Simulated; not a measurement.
How long does r²SCAN take for MgNSeS?

MgNSeS has 4 atoms, and is taken here with a charge of +1 and with spin multiplicity 1. A run at the r²SCAN-D4/def2-SVP level (82 basis functions) finished in 7.5 s, on 1 thread of an AMD EPYC (Zen 3). Every run below took under ten seconds.

Neighbour distances: Mg–Se 2.55 Å, N–Se 1.68 Å, N–S 1.53 Å. Single points, run with an electronic-structure code. Each one ran with 1 thread of an AMD EPYC (Zen 3).

Method     Basis                    Energy (hartree)  Wall time  Notes
r²SCAN-D4  def2-SVP (82 functions)  −3053.63701       7.5 s      no search from other starts
HF         STO-3G (41 functions)    −3017.35967       1.9 s

No ratio is drawn from the two times, since the runs differ in settings.

The r²SCAN-D4/def2-SVP run was launched with:
    dft run input.yaml --threads 1 --pin off --max-ram 2610MiB --events-out events.jsonl --progress --plain --runs-dir runs

Times are wall-clock times, each measured once on a shared host, where other jobs can slow it. The times of the program are those of a development build of December 2026. Unless noted, its times include a search for a lower state from other starts. The results hold for the settings shown, and need not be converged.
